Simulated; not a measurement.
# AlSiN2H7 at 11 levels of theory: results, times and hardware

AlSiN2H7 has 11 atoms, and is taken here as neutral and with spin multiplicity 1. A run at the CCSD(T)/def2-TZVPP level (244 basis functions) needed 2.5 min, on 4 threads of an AMD EPYC. Every run below took under five minutes.

Neighbour distances: Al–Si 2.45 Å, Al–N 1.77 Å, Si–H 1.49 Å, N–H 1.01 Å. The geometry need not be a minimum. Single points, computed with an electronic-structure code. Each run used 4 threads of an AMD EPYC.

| Method | Basis | Energy (hartree) | Correlation energy (hartree) | HOMO–LUMO gap (eV) | Wall time | Notes |
| --- | --- | --- | --- | --- | --- | --- |
| LDA | def2-TZVPP (244 functions) | −642.61905 | – | – | 3.5 s |  |
| PBE-D4 | def2-TZVPP (244 functions) | −645.35511 | – | – | 4.2 s |  |
| B97M-V | def2-TZVPP (244 functions) | −645.62782 | – | – | 14 s |  |
| r²SCAN-D4 | def2-TZVPP (244 functions) | −645.66443 | – | – | 7.5 s |  |
| B3LYP-D4 | def2-TZVPP (244 functions) | −645.84472 | – | – | 5.5 s |  |
| PBE0-D4 | def2-TZVPP (244 functions) | −645.41647 | – | 6.67 | 6.0 s |  |
| ωB97M-V | def2-TZVPP (244 functions) | −645.68498 | – | – | 14 s |  |
| PBE-QIDH | def2-TZVPP (244 functions) | −645.22316 | – | – | 11 s | 12 frozen orbitals |
| MP2 | def2-QZVPP (464 functions) | −644.67979 | −0.68542 | – | 39 s | 12 frozen orbitals |
| RPA@PBE | def2-TZVPP (244 functions) | −645.02178 | −1.09936 | – | 11 s | 12 frozen orbitals |
| CCSD(T) | def2-TZVPP (244 functions) | −644.68202 | −0.70994 | – | 2.5 min | 12 frozen orbitals |

With matching settings and hardware, PBE-QIDH/def2-TZVPP took about 2.5 times as long as PBE-D4/def2-TZVPP, RPA@PBE/def2-TZVPP about 2.6 times and CCSD(T)/def2-TZVPP about 35 times. No ratio to PBE-D4/def2-TZVPP is drawn for MP2/def2-QZVPP, since the runs differ in settings.

The CCSD(T)/def2-TZVPP run was launched with `dft run in.yaml --threads 4 --pin off --events-out ev --progress --plain --max-ram 9574MiB`.

Each time is the wall time of a single run on a host shared with other jobs, which makes it rough. The times of the program are those of a development build of December 2026. Unless noted, its times include a search for a lower state from other starts. The results hold for the settings shown, and need not be converged.
